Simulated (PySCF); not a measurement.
# How long does PBE0 take for CH4GaOSi?

CH4GaOSi has 8 atoms, and is taken here with a charge of +1 and with spin multiplicity 1. A run at the PBE0-D3(BJ)/def2-TZVP level (171 basis functions) took 8.7 s in PySCF, on 1 thread of an Arm Neoverse N1.

Neighbour distances include: Ga–O 2.07 Å, Si–O 1.55 Å, Si–C 1.88 Å, Si–H 1.45 Å. Single points, computed with PySCF 2.14.0 (with in-house routines). Settings: density fitting. Each run used 1 thread of an Arm Neoverse N1.

| Method | Basis | Energy (hartree) | HOMO–LUMO gap (eV) | Wall time |
| --- | --- | --- | --- | --- |
| B3LYP-D3(BJ) | cc-pVDZ (93 functions) | −2329.95485 | 5.85 | 4.6 s |
| PBE0-D3(BJ) | def2-TZVP (171 functions) | −2329.46295 | 6.09 | 8.7 s |

No cost ratio is given, since the runs differ in settings.

Times are wall-clock times, each measured once on a shared host, where other jobs can slow it. Results belong to these settings; their convergence is not shown here.
